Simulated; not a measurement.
# PH3: results and run times by method

PH3 has 4 atoms, and is taken here with a charge of +1 and with spin multiplicity 4, which need not be its ground state. A run at the CCSD(T)/def2-QZVPP level (160 basis functions) finished in 56 s, on 4 threads of an Arm Neoverse V2. Every run below took under a minute.

Neighbour distances: P–H 1.40 Å. Single points, computed with an electronic-structure code.

| Method | Basis | Energy (hartree) | Correlation energy (hartree) | Wall time | Hardware | Notes |
| --- | --- | --- | --- | --- | --- | --- |
| PBE | cc-pVDZ (33 functions) | −342.25162 | – | 2.2 s | 1 thread, AMD EPYC 7R13 (Zen 3) | unrestricted |
| r²SCAN | cc-pVDZ (33 functions) | −342.38682 | – | 6.0 s | 1 thread, AMD EPYC 7R13 (Zen 3) | unrestricted |
| HF | cc-pVDZ (33 functions) | −341.79422 | – | 0.42 s | 1 thread, AMD EPYC 7R13 (Zen 3) | unrestricted |
| B3LYP | cc-pVDZ (33 functions) | −342.43136 | – | 1.6 s | 1 thread, AMD EPYC 7R13 (Zen 3) | unrestricted |
| PBE0 | cc-pVDZ (33 functions) | −342.28152 | – | 1.5 s | 1 thread, AMD EPYC 7R13 (Zen 3) | unrestricted |
| ωB97M-V | cc-pVDZ (33 functions) | −342.36621 | – | 3.4 s | 1 thread, AMD EPYC 7R13 (Zen 3) | unrestricted |
| B2PLYP | cc-pVDZ (33 functions) | −342.27010 | – | 1.7 s | 1 thread, AMD EPYC 7R13 (Zen 3) | 5 frozen orbitals; unrestricted |
| MP2 | 6-31G (19 functions) | −341.75598 | −0.03959 | 0.33 s | 1 thread, Arm Neoverse N1 | 5 frozen orbitals; unrestricted; also forces |
| RPA@PBE | cc-pVDZ (33 functions) | −342.00078 | −0.22175 | 3.5 s | 1 thread, AMD EPYC 7R13 (Zen 3) | 5 frozen orbitals; unrestricted |
| SC-NEVPT2(5,5) | 6-31G (19 functions) | −341.76046 | – | 0.87 s | 1 thread, Arm Neoverse N1 | frozen core; restricted open-shell |
| CCSD(T) | cc-pVDZ (33 functions) | −341.91660 | −0.12238 | 2.0 s | 1 thread, AMD EPYC 7R13 (Zen 3) | 5 frozen orbitals; unrestricted |
| CCSD(T) | def2-QZVPP (160 functions) | −341.98385 | −0.15743 | 56 s | 4 threads, Arm Neoverse V2 | 5 frozen orbitals; unrestricted |
| CCSDT | cc-pVDZ (33 functions) | −341.91974 | −0.12553 | 26 s | 1 thread, Arm Neoverse V1 | 5 frozen orbitals; unrestricted; also forces |
| CCSDT(Q) | cc-pVDZ (33 functions) | −341.92029 | −0.12607 | 6.0 s | 1 thread, AMD EPYC 7R13 (Zen 3) | 5 frozen orbitals; unrestricted |
| CCSDTQ | cc-pVDZ (33 functions) | −341.92046 | −0.12625 | 26 s | 1 × NVIDIA H100 + 2 threads, AMD EPYC 7R13 (Zen 3) | 5 frozen orbitals; unrestricted |
| full CI | cc-pVDZ (33 functions) | −341.92048 | – | 15 s | 1 × NVIDIA H100 + 2 threads, AMD EPYC 7R13 (Zen 3) | 5 frozen orbitals; restricted open-shell |

No ratio to PBE/cc-pVDZ is drawn for the higher levels, because of different hardware or settings or searches for a lower state. CCSDTQ/cc-pVDZ lies 3.86 millihartree below CCSD(T)/cc-pVDZ. The T1 diagnostic reaches 0.071, so coupled cluster is less dependable here than usual.

The CCSD(T)/def2-QZVPP run was launched with `dft run in.yaml --threads 4 --pin off --events-out ev --progress --plain --max-ram 9574MiB`.

Each time is the wall time of a single run on a host shared with other jobs, which makes it rough. Other jobs may have used the GPU too. The times of the program are those of a development build of December 2026. Unless noted, its times include a search for a lower state from other starts. Results belong to these settings; their convergence is not shown here.
